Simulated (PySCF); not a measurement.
# Timings for OsOF3: BP86, CAM-B3LYP and more

OsOF3 has 5 atoms, and is taken here with a charge of +1 and with spin multiplicity 3, which need not be its ground state. A run at the CAM-B3LYP level (88 basis functions) finished in 7.0 s in PySCF, on 2 threads of an Arm Neoverse V1, building on an earlier run. Every run below took under ten seconds.

Neighbour distances: Os–F 1.82 to 1.83 Å, Os–O 1.65 Å. Single points with forces, run with PySCF 2.14.0. Settings: Os def2-SVP with ECP60, O def2-SVP, F def2-SVP (88 functions); unrestricted; density fitting; started from an earlier run. Each run used 2 threads of an Arm Neoverse V1.

| Method | Energy (hartree) | Wall time |
| --- | --- | --- |
| BP86 | −464.94971 | 5.2 s |
| M06-L | −464.79728 | 8.1 s |
| CAM-B3LYP | −464.61527 | 7.0 s |
| TPSSh | −464.76333 | 8.0 s |

No ratio to BP86 is drawn for M06-L, CAM-B3LYP or TPSSh, because of a start from an earlier run.

The CAM-B3LYP run was launched with `OMP_NUM_THREADS=2 python run.py`.

Times are wall-clock times, each measured once on a shared host, where other jobs can slow it. Results belong to these settings; their convergence is not shown here.
